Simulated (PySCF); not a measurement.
# Timings for CH4NO2: ωB97X and PBE0

CH4NO2 (SMILES NC([O-])O) has 8 atoms, and is taken here with a charge of −1 and with spin multiplicity 1. An NMR calculation at the PBE0/pcSseg-1 level (88 basis functions) finished in 2.8 s in PySCF, on 1 thread of an Intel Xeon 6975P-C (Granite Rapids). Every run below took under ten seconds.

Neighbour distances include: C–O 1.29 to 1.51 Å, C–N 1.48 Å, O–H 0.97 Å, N–H 1.02 Å. NMR calculation, run with PySCF 2.14.0 (with in-house routines). Settings: pcSseg-1 (88 functions); density fitting. PBE0 took 2.8 s on 1 thread of an Intel Xeon 6975P-C (Granite Rapids). Result: mean C shielding 78.2 ppm, mean H shielding 29.69 ppm, HOMO–LUMO gap 6.81 eV.

The geometry is the same as above. Single point, computed with PySCF 2.14.0 (with in-house routines). Settings: ma-def2-TZVP (164 functions); density fitting. ωB97X-D3(BJ) took 3.9 s on 1 thread of an Intel Xeon 6975P-C (Granite Rapids). Result: energy −245.89633 hartree, HOMO–LUMO gap 7.94 eV.

Each time is the wall time of a single run on a shared host, where other jobs can slow it. The results hold for the settings shown, and need not be converged.
